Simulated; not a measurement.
# How long does B3LYP take for CH2OSSi?

CH2OSSi has 6 atoms, and is taken here as neutral and with spin multiplicity 1. A run at the B3LYP-D4/def2-TZVPP level (174 basis functions) needed 2.4 s, on 2 threads of an Arm Neoverse V2.

Neighbour distances: Si–C 1.79 Å, C–O 1.16 Å, S–H 1.34 Å, Si–H 1.52 Å. No bond of normal length joins CHOSi and HS, which come within 2.25 Å. Single points, computed with an electronic-structure code. Settings: def2-TZVPP (174 functions). Hardware for each run: 2 threads of an Arm Neoverse V2.
- PBE-D4: 3.2 s; energy −801.72077 hartree
- r²SCAN-D4: 3.9 s; energy −802.03453 hartree
- B3LYP-D4: 2.4 s; energy −802.19291 hartree
- PBE0-D4: 2.2 s; energy −801.74994 hartree, HOMO–LUMO gap 2.29 eV
- ωB97M-V: 7.0 s; energy −802.04732 hartree

At the same numerical settings on the same kind of machine, r²SCAN-D4 took about 1.2 times as long as PBE-D4, and ωB97M-V about 2.2 times.

The B3LYP-D4 run was launched with `dft run in.yaml --threads 2 --pin off --events-out ev --progress --plain --max-ram 4352MiB`.

Each time is the wall time of a single run on a host shared with other jobs, which makes it rough. The program was a development build of December 2026, and later builds may differ in speed. Unless noted, its times include a search for a lower state from other starts. The results hold for the settings shown, and need not be converged.
